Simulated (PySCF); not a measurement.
# What BLYP and PBE0 cost for C4H7S

C4H7S (SMILES CC=CC[S-]) has 12 atoms, and is taken here with a charge of −1 and with spin multiplicity 1. An NMR calculation at the PBE0/pcSseg-1 level (127 basis functions) needed 14 s in PySCF, on 1 thread of an Intel Xeon Platinum 8488C (Sapphire Rapids). Every run below took under a minute.

Neighbour distances: C–S 1.82 Å, C–C 1.33 to 1.50 Å, C–H 1.09 to 1.10 Å. NMR calculations, computed with PySCF 2.14.0 (with in-house routines). Settings: density fitting. Each run used 1 thread of an Intel Xeon Platinum 8488C (Sapphire Rapids).
- BLYP (pcSseg-1, 127 functions): 9.2 s; mean C shielding 103.8 ppm, mean H shielding 28.58 ppm, HOMO–LUMO gap 2.49 eV
- PBE0 (pcSseg-1, 127 functions; also field gradients, a triplet excitation and fields on a grid): 14 s; mean C shielding 112.3 ppm, mean H shielding 28.63 ppm, HOMO–LUMO gap 4.59 eV
- X3LYP (6-311+G(2d,p), 185 functions): 15 s; mean C shielding 108.5 ppm, mean H shielding 28.68 ppm, HOMO–LUMO gap 2.98 eV

No ratio to BLYP/pcSseg-1 is drawn for PBE0/pcSseg-1 or X3LYP/6-311+G(2d,p), since the runs differ in settings.

Times are wall-clock times, each measured once on a shared host, where other jobs can slow it. The results hold for the settings shown, and need not be converged.
